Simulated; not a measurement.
# Ca31F65 at 2 levels of theory: results, times and hardware

The system is a supercell of composition Ca31F65. A run at the HSE06 level (96 atoms, 1×1×1 shifted k mesh) needed 3.7 min, on one NVIDIA GB300 GPU and 8 threads of an Arm Neoverse V2. Every run below took under five minutes.

Cell: 96 atoms, edges of 10.843 Å, angles of 90°, 13.28 Å³ per atom. Single point with forces, populations and analysis of states, computed with an electronic-structure code. Settings: plane waves to 420 eV with PAW; a 1×1×1 shifted k mesh; spin-polarised; symmetry off. HSE06 took 3.7 min on one NVIDIA GB300 GPU and 8 threads of an Arm Neoverse V2. Result: gap 0.69 eV, largest force 0.352 eV/Å, net moment 3.00 μB.

Starting cell: 96 atoms, edges of 10.843 Å, angles of 90°, 13.28 Å³ per atom. Its atoms' positions may differ from those above. Relaxation of the atoms, run with an electronic-structure code. Further output: populations. Settings: plane waves to 420 eV with PAW; a 1×1×1 shifted k mesh; spin-polarised; symmetry off. PBEsol took 12 s on one NVIDIA GB300 GPU and 8 threads of an Arm Neoverse V2. Result: gap 0.23 eV, net moment 3.00 μB.

The HSE06 run was launched with `dft run in.yaml --threads 8 --pin off --max-ram 118750MiB --runs-dir r --events-out ev --progress --plain --backend cuda --devices 0,`.

Each time is the wall time of a single run on a host shared with other jobs, which makes it rough. Other jobs may have used the GPU too. The program was a development build of December 2026, and later builds may differ in speed. With spin, its times can include a search for a lower state. Gaps lie between the cell's highest filled and lowest empty level on the k mesh. The results hold for the settings shown, and need not be converged.
